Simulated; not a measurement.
# How long does HSE06 take for InGa14O24?

The system is a supercell of composition InGa14O24 with a charge of −3 per cell. A run at the HSE06 level (39 atoms, 1×1×1 shifted k mesh) finished in 52 s, on 8 threads of an Arm Neoverse V1. Every run below took under a minute.

Cell: 39 atoms, edges of 5.399, 10.798 and 10.798 Å, angles of 55.9°, 10.32 Å³ per atom. Single points with forces, computed with an electronic-structure code. Settings: no spin polarisation. Hardware for each run: 8 threads of an Arm Neoverse V1.

| Method | Basis | k mesh | Gap (eV) | Largest force (eV/Å) | Wall time |
| --- | --- | --- | --- | --- | --- |
| LDA | PAW (an earlier set), 420 eV | 1×1×1 shifted | 3.13 | 0.517 | 4.0 s |
| PBE | PAW (an earlier set), 420 eV | 2×2×2 shifted | 3.19 | 0.028 | 12 s |
| r²SCAN | PAW (an earlier set), 500 eV | 1×1×1 shifted | 3.82 | 0.397 | 7.1 s |
| HSE06 | PAW (an earlier set), 420 eV | 1×1×1 shifted | 5.03 | 0.532 | 52 s |

On like hardware and at like settings, HSE06 took about 13 times as long as LDA. No ratio to LDA is drawn for r²SCAN, since the runs differ in settings. The gap is 1.90 eV wider with HSE06 than with LDA. At one k point in this cell, the results of HSE06 may be off.

The HSE06 run was launched with `dft run input.yaml --threads 8 --pin off --max-ram 18841MiB --backend cpu --events-out ev --progress --plain --runs-dir out`.

Times are wall-clock times, each measured once on a host shared with other jobs, which makes it rough. The times of the program are those of a development build of December 2026. Gaps lie between the cell's highest filled and lowest empty level on the k mesh. The 1×1×1 and 2×2×2 meshes are coarse, and a denser one would cost more. The results hold for the settings shown, and need not be converged.
